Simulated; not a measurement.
Timings for CH3BN: PBE, CCSD(T) and more

CH3BN has 6 atoms, and is taken here as neutral and with spin multiplicity 2. A run at the CCSD(T)/def2-TZVPP level (135 basis functions) finished in 18 s, on 2 threads of an Intel Xeon Platinum 8375C (Ice Lake). Every run below took under a minute.

Neighbour distances: C–N 1.19 Å, B–C 1.47 Å, N–H 1.01 Å, B–H 1.19 Å. Single points, computed with an electronic-structure code. Settings: def2-TZVPP (135 functions); unrestricted. Each run used 2 threads of an Intel Xeon Platinum 8375C (Ice Lake).

Method     Energy (hartree)  Correlation energy (hartree)  Wall time  Notes
PBE-D4     −119.33278        –                             1.2 s
r²SCAN-D4  −119.41865        –                             2.3 s
B3LYP-D4   −119.50420        –                             1.5 s
PBE0-D4    −119.33925        –                             1.4 s
ωB97M-V    −119.43400        –                             3.8 s
CCSD(T)    −119.21827        −0.48544                      18 s       3 frozen orbitals

No ratio to PBE-D4 is drawn for the higher levels, because of different settings or searches for a lower state.

The CCSD(T) run was launched with:
    dft run in.yaml --threads 2 --pin off --events-out ev --progress --plain --max-ram 4352MiB

Each time is the wall time of a single run on a host shared with other jobs, which makes it rough. The times of the program are those of a development build of December 2026. Unless noted, its times include a search for a lower state from other starts. The results hold for the settings shown, and need not be converged.
